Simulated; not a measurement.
# TiAl2 at 3 levels of theory: results, times and hardware

TiAl2 has 3 atoms, and is taken here with a charge of −1 and with spin multiplicity 2. A run at the PBE0-D4/def2-TZVPD level (134 basis functions) took 1.9 min, on 4 threads of an Arm Neoverse V1. Every run below took under five minutes.

Neighbour distances: Ti–Al 2.50 Å, Al–Al 2.49 Å. Single points, run with an electronic-structure code. Settings: def2-TZVPD (134 functions); unrestricted. Each one ran with 4 threads of an Arm Neoverse V1.

| Method | Energy (hartree) | Wall time | Notes |
| --- | --- | --- | --- |
| PBE-D4 | −1333.79124 | 11 s | no search from other starts; started from an earlier run |
| r²SCAN-D4 | −1334.18015 | 30 s | no search from other starts; started from an earlier run |
| PBE0-D4 | −1333.83599 | 1.9 min |  |

No ratio to PBE-D4 is drawn for r²SCAN-D4 or PBE0-D4, because of different settings or a start from an earlier run. The highest filled level lies above zero in at least one run, where the extra charge is then held only by the finite basis. ⟨S²⟩ of the unrestricted determinant reaches 1.57, against 0.75 for a pure spin state.

The PBE0-D4 run was launched with `dft run in.yaml --threads 4 --pin off --events-out ev --progress --plain --max-ram 3916MiB`.

Times are wall-clock times, each measured once on a shared host, where other jobs can slow it. The program was a development build of December 2026, and later builds may differ in speed. Unless noted, its times include a search for a lower state from other starts. Results belong to these settings; their convergence is not shown here.
